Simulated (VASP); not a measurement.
# The cost of calculations on K3GeH3S3O2

The system is a periodic cell of composition K3GeH3S3O2. A run at the r²SCAN level (24 atoms, 4×3×3 k mesh) took 7.6 min in VASP, on one NVIDIA H100 GPU and 4 MPI ranks on an AMD EPYC 7R13 (Zen 3). Every run below took under ten minutes.

Cell: 24 atoms, space group P-1, edges of 6.803, 7.549 and 10.154 Å, angles of 87.9°, 81.8° and 69.6°, 20.16 Å³ per atom. Single points with forces, stress and field gradients, computed with VASP 6.6.1. Settings: a 4×3×3 k mesh; no spin polarisation. Each run used one NVIDIA H100 GPU and 4 MPI ranks on an AMD EPYC 7R13 (Zen 3).
- PBE (plane waves to 520 eV with PAW (Ge_d, H, K_sv, O, S)): 4.9 min; gap 2.99 eV, pressure 0.0 GPa, largest force 0.038 eV/Å
- r²SCAN (plane waves to 580 eV with PAW (Ge_d, H, K_sv, O, S)): 7.6 min; gap 3.48 eV, pressure −1.6 GPa, largest force 0.467 eV/Å

No ratio is drawn from the two times, since the runs differ in settings. The time of r²SCAN includes a first step with PBE, which took 3.7 min. A busy host probably lengthened the runs of PBE and r²SCAN.

Each step of the r²SCAN run was launched with `mpirun -np 4 vasp_std > vasp.out`.

Each time is the wall time of a single run on a host shared with other jobs, which makes it rough. Other jobs may have used the GPU too. Gaps are read on the k mesh, which can miss the band edges. Results belong to these settings; their convergence is not shown here.
